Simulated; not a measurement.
# The cost of calculations on C4H6As2O4W

C4H6As2O4W has 17 atoms, and is taken here with a charge of −1 and with spin multiplicity 2. A run at the PBE0-D4/def2-SVP level (238 basis functions) finished in 18 s, on 4 threads of an Intel Xeon Platinum 8488C (Sapphire Rapids).

Neighbour distances: W–As 2.56 Å, W–C 2.05 Å, C–O 1.16 Å, As–H 1.52 Å. Single points, run with an electronic-structure code. Settings: def2-SVP (238 functions); unrestricted; no search from other starts; core potential. Each one ran with 4 threads of an Intel Xeon Platinum 8488C (Sapphire Rapids).
- PBE-D4 (started from an earlier run): 7.0 s; energy −4993.90230 hartree
- r²SCAN-D4 (started from an earlier run): 15 s; energy −4994.79183 hartree
- PBE0-D4: 18 s; energy −4993.94410 hartree

No ratio to PBE-D4 is drawn for r²SCAN-D4 or PBE0-D4, because of different settings or a start from an earlier run. The highest filled level lies above zero in at least one run, where the extra charge is then held only by the finite basis.

The PBE0-D4 run was launched with `dft run in.yaml --threads 4 --pin off --events-out ev --progress --plain --max-ram 6963MiB`.

Times are wall-clock times, each measured once on a host shared with other jobs, which makes it rough. The times of the program are those of a development build of December 2026. Results belong to these settings; their convergence is not shown here.
